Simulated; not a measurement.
What PBE and CCSD(T) cost for HfSe2

HfSe2 has 3 atoms, and is taken here with a charge of +1 and with spin multiplicity 2. A run at the CCSD(T)/def2-TZVP level (136 basis functions) finished in 43 s, on 4 threads of an Arm Neoverse V2, building on an earlier run. Every run below took under a minute.

Neighbour distances: Hf–Se 2.34 to 2.35 Å. Single points, computed with an electronic-structure code. Settings: def2-TZVP (136 functions); unrestricted; no search from other starts; core potential; started from an earlier run. Hardware for each run: 4 threads of an Arm Neoverse V2.

Method     Energy (hartree)  Correlation energy (hartree)  Wall time  Notes
PBE-D4     −4850.21156       –                             2.9 s
r²SCAN-D4  −4850.89684       –                             8.0 s
HF         −4846.95302       –                             3.1 s
B3LYP-D4   −4850.98333       –                             4.4 s
LC-ωPBE    −4850.21231       –                             7.5 s
ωB97X-V    −4850.40106       –                             16 s
RPA@PBE    −4848.03594       −1.14940                      4.6 s      18 frozen orbitals
CCSD(T)    −4847.76375       −0.81073                      43 s       18 frozen orbitals

No ratio to PBE-D4 is drawn for the higher levels, because of different settings or a start from an earlier run. ⟨S²⟩ of the unrestricted determinant reaches 1.03, against 0.75 for a pure spin state.

The CCSD(T) run was launched with:
    dft run in.yaml --threads 4 --pin off --events-out ev --progress --plain --max-ram 3916MiB

Times are wall-clock times, each measured once on a host shared with other jobs, which makes it rough. The times of the program are those of a development build of December 2026. The results hold for the settings shown, and need not be converged.
